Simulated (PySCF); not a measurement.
# Au2F2: results and run times by method

Au2F2 has 4 atoms, and is taken here as neutral and with spin multiplicity 1. A run at the CAM-B3LYP level (92 basis functions) needed 3.9 s in PySCF, on 2 threads of an Arm Neoverse V2, building on an earlier run. Every run below took under ten seconds.

Neighbour distances: Au–Au 3.03 Å, Au–F 2.21 Å. Single points with forces, computed with PySCF 2.14.0. Settings: Au def2-SVP with ECP60, F def2-SVP (92 functions); density fitting; started from an earlier run. Hardware for each run: 2 threads of an Arm Neoverse V2.

| Method | Energy (hartree) | HOMO–LUMO gap (eV) | Wall time |
| --- | --- | --- | --- |
| PBE | −470.81528 | 0.95 | 3.2 s |
| revPBE | −471.02143 | 0.98 | 3.3 s |
| HF | −468.23963 | 10.52 | 1.8 s |
| CAM-B3LYP | −470.78057 | 5.74 | 3.9 s |

No ratio to PBE is drawn for CAM-B3LYP, because of a start from an earlier run.

The CAM-B3LYP run was launched with `OMP_NUM_THREADS=2 python run.py`.

Each time is the wall time of a single run on a shared host, where other jobs can slow it. Results belong to these settings; their convergence is not shown here.
